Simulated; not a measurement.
Timings for Rb2CaBr4: PBE and r²SCAN

The system is a crystal of composition Rb2CaBr4. A run at the r²SCAN level (7 atoms, 4×6×4 k mesh) finished in 23 s, on 1 thread of an Intel Xeon 6975P-C (Granite Rapids).

Starting cell: 7 atoms, space group P2/m, edges of 7.828, 4.586 and 8.124 Å, angles of 90°, 107.8° and 90°, 39.67 Å³ per atom. Relaxation of cell and atoms, computed with an electronic-structure code. Settings: plane waves to 420 eV with PAW; a 2×3×2 k mesh; no spin polarisation. PBE took 17 s on 1 thread of an Intel Xeon 6975P-C (Granite Rapids). Result: relaxed volume 39.98 Å³/atom, gap 3.84 eV.

Another cell: 7 atoms, space group P2/m, edges of 8.152, 4.629 and 7.913 Å, angles of 90°, 106.7° and 90°, 40.87 Å³ per atom. Single point with forces and stress, computed with an electronic-structure code. Settings: plane waves to 500 eV with PAW; a 4×6×4 k mesh; no spin polarisation. r²SCAN took 23 s on 1 thread of an Intel Xeon 6975P-C (Granite Rapids). Result: gap 4.43 eV, pressure −0.5 GPa, largest force 0.037 eV/Å.

The r²SCAN run was launched with:
    dft run input.yaml --threads 1 --pin off --max-ram 2560MiB --backend cpu --events-out ev --progress --plain --runs-dir out

Each time is the wall time of a single run on a host shared with other jobs, which makes it rough. The program was a development build of December 2026, and later builds may differ in speed. Gaps are read on the k mesh, which can miss the band edges. The results hold for the settings shown, and need not be converged.
